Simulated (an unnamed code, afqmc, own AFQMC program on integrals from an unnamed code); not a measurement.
The cost of calculations on GaNH4SO

GaNH4SO has 8 atoms, and is taken here with a charge of +1 and with spin multiplicity 2. A run at the AFQMC/CISD/def2-TZVP level (171 basis functions) finished in afqmc, on one NVIDIA H100 GPU and 2 threads of an AMD EPYC 7R13 (Zen 3), building on an earlier run.

Neighbour distances include: Ga–S 2.20 Å, Ga–O 1.78 Å, Ga–N 1.81 Å, S–H 1.35 Å. The geometry need not be a minimum. Single points, computed with the unnamed code. Settings: unrestricted.

Method   Basis                       Energy (hartree)  Correlation energy (hartree)  Wall time  Hardware                                           Notes
PBE      def2-TZVP (171 functions)   −2454.65133       –                             20 s       1 thread, AMD EPYC 7R13 (Zen 3)
r²SCAN   def2-TZVP (171 functions)   −2455.15386       –                             37 s       1 thread, AMD EPYC 7R13 (Zen 3)
B3LYP    def2-TZVP (171 functions)   −2455.31993       –                             26 s       1 thread, AMD EPYC 7R13 (Zen 3)
PBE0     def2-TZVP (171 functions)   −2454.71282       –                             15 s       1 thread, AMD EPYC 7R13 (Zen 3)
ωB97M-V  def2-TZVP (171 functions)   −2455.06357       –                             79 s       1 thread, AMD EPYC 7R13 (Zen 3)
B2PLYP   def2-TZVP (171 functions)   −2454.60980       –                             44 s       1 thread, AMD EPYC 7R13 (Zen 3)                    21 frozen orbitals
MP2      def2-QZVPP (393 functions)  −2453.04754       −0.71092                      19 s       1 × NVIDIA H100 + 1 thread, AMD EPYC 7R13 (Zen 3)  21 frozen orbitals
CCSD(T)  def2-TZVPP (208 functions)  −2453.00682       −0.73816                      32 s       1 × NVIDIA H100 + 1 thread, AMD EPYC 7R13 (Zen 3)  21 frozen orbitals

No ratio to PBE/def2-TZVP is drawn for the higher levels, because of different hardware or settings or searches for a lower state. A busy host probably lengthened these runs.

The geometry is the same as above. Single point, run with afqmc (an in-house AFQMC program). Settings: def2-TZVP (171 functions); unrestricted; 23 correlated electrons; integrals made beforehand. AFQMC/CISD (phaseless, with the CISD trial state; statistical error 0.59 millihartree) result: energy −2452.99313 hartree.

The AFQMC/CISD/def2-TZVP run was launched with:
    afqmc ham --method phaseless --trial cisd --walkers 300 --populations 10 --least-time 60 --time-step 0.005 --steps-per-block 50 --equilibration-blocks 28 --max-blocks 4000 --target-error 0.00029 --factor-cut 1e-05 --start spin_pure --seed 4662 --release-times 0.21,0.42,0.63,0.9 --release-step 0.03 --release-every 5 --taylor-order 6

Times are wall-clock times, each measured once on a shared host, where other jobs can slow it. Other jobs may have used the GPU too. The unnamed code was a development build of December 2026, and later builds may differ in speed. Unless noted, its times include a search for a lower state from other starts. Results belong to these settings; their convergence is not shown here.
